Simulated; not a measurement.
# CH6NNbO3: results and run times by method

CH6NNbO3 has 12 atoms, and is taken here with a charge of +1 and with spin multiplicity 2. A run at the CCSD(T)/def2-SVP level (131 basis functions) finished in 2.7 min, on 4 threads of an Arm Neoverse V1, building on an earlier run.

Neighbour distances include: Nb–O 1.91 to 1.93 Å, Nb–N 1.76 Å, C–N 1.42 Å, O–H 0.96 to 0.97 Å. Single points, run with an electronic-structure code. Settings: unrestricted; no search from other starts; core potential. Each run used 4 threads of an Arm Neoverse V1.
- PBE-D4 (def2-TZVP, 231 functions; started from an earlier run): 6.0 s; energy −378.82416 hartree
- PBE0-D4 (def2-TZVP, 231 functions): 19 s; energy −378.76540 hartree
- CCSD(T) (def2-SVP, 131 functions; 5 frozen orbitals; started from an earlier run): 2.7 min; energy −377.60619 hartree, correlation energy −1.23605 hartree

No ratio to PBE-D4/def2-TZVP is drawn for PBE0-D4/def2-TZVP or CCSD(T)/def2-SVP, since the runs differ in settings.

The CCSD(T)/def2-SVP run was launched with `dft run in.yaml --threads 4 --pin off --events-out ev --progress --plain --max-ram 4787MiB`.

Each time is the wall time of a single run on a shared host, where other jobs can slow it. The times of the program are those of a development build of December 2026. The results hold for the settings shown, and need not be converged.
